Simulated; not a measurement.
# What PBE and HSE06 cost for Cd26InTe27

The system is a supercell of composition Cd26InTe27 with a charge of +1 per cell. A run at the HSE06 level (54 atoms, 1×1×1 shifted k mesh) finished in 63 s, on one NVIDIA H100 GPU and 2 threads of an AMD EPYC 7R13 (Zen 3), building on an earlier run. Every run below took under five minutes.

Cell: 54 atoms, edges of 13.908 Å, angles of 60°, 35.23 Å³ per atom. Single points with forces, computed with an electronic-structure code. Settings: no spin polarisation. Each one ran with one NVIDIA H100 GPU and 2 threads of an AMD EPYC 7R13 (Zen 3).

| Method | Basis | k mesh | Gap (eV) | Largest force (eV/Å) | Wall time | Notes |
| --- | --- | --- | --- | --- | --- | --- |
| PBE | PAW (an earlier set), 420 eV | 2×2×2 shifted | 1.17 | 0.075 | 39 s | started from an earlier run; also populations and analysis of states |
| r²SCAN | PAW (an earlier set), 500 eV | 2×2×2 shifted | 1.53 | 0.088 | 21 s |  |
| HSE06 | PAW (an earlier set), 420 eV | 1×1×1 shifted | – | 0.141 | 63 s | started from an earlier run; also populations and analysis of states |

No ratio to PBE is drawn for r²SCAN or HSE06, since the runs differ in settings. At one k point in this cell, the results of HSE06 may be off.

Each time is the wall time of a single run on a shared host, where other jobs can slow it. Other jobs may have used the GPU too. The program was a development build of December 2026, and later builds may differ in speed. Gaps lie between the cell's highest filled and lowest empty level on the k mesh. The results hold for the settings shown, and need not be converged.
